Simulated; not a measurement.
# Si54Cl at 3 levels of theory: results, times and hardware

The system is a supercell of composition Si54Cl with a charge of +1 per cell. A run at the HSE06 level (55 atoms, 1×1×1 shifted k mesh) needed 36 s, on 8 threads of an Intel Xeon Platinum 8488C (Sapphire Rapids), building on an earlier run.

Cell: 55 atoms, edges of 11.603 Å, angles of 60°, 20.08 Å³ per atom. Single points with forces, computed with an electronic-structure code. Settings: no spin polarisation. Each run used 8 threads of an Intel Xeon Platinum 8488C (Sapphire Rapids).

| Method | Basis | k mesh | Gap (eV) | Largest force (eV/Å) | Wall time | Notes |
| --- | --- | --- | --- | --- | --- | --- |
| PBE | PAW (an earlier set), 420 eV | 2×2×2 shifted | 0.85 | 0.022 | 10 s | started from an earlier run; also populations and analysis of states |
| r²SCAN | PAW (an earlier set), 500 eV | 2×2×2 shifted | 1.04 | 0.297 | 26 s |  |
| HSE06 | PAW (an earlier set), 420 eV | 1×1×1 shifted | – | 0.283 | 36 s | started from an earlier run; also populations and analysis of states |

No ratio to PBE is drawn for r²SCAN or HSE06, since the runs differ in settings. At one k point in this cell, the results of HSE06 may be off.

The HSE06 run was launched with `dft run input.yaml --threads 8 --pin off --max-ram 18841MiB --backend cpu --events-out ev --progress --plain --runs-dir out`.

Each time is the wall time of a single run on a shared host, where other jobs can slow it. The program was a development build of December 2026, and later builds may differ in speed. Gaps lie between the cell's highest filled and lowest empty level on the k mesh. The results hold for the settings shown, and need not be converged.
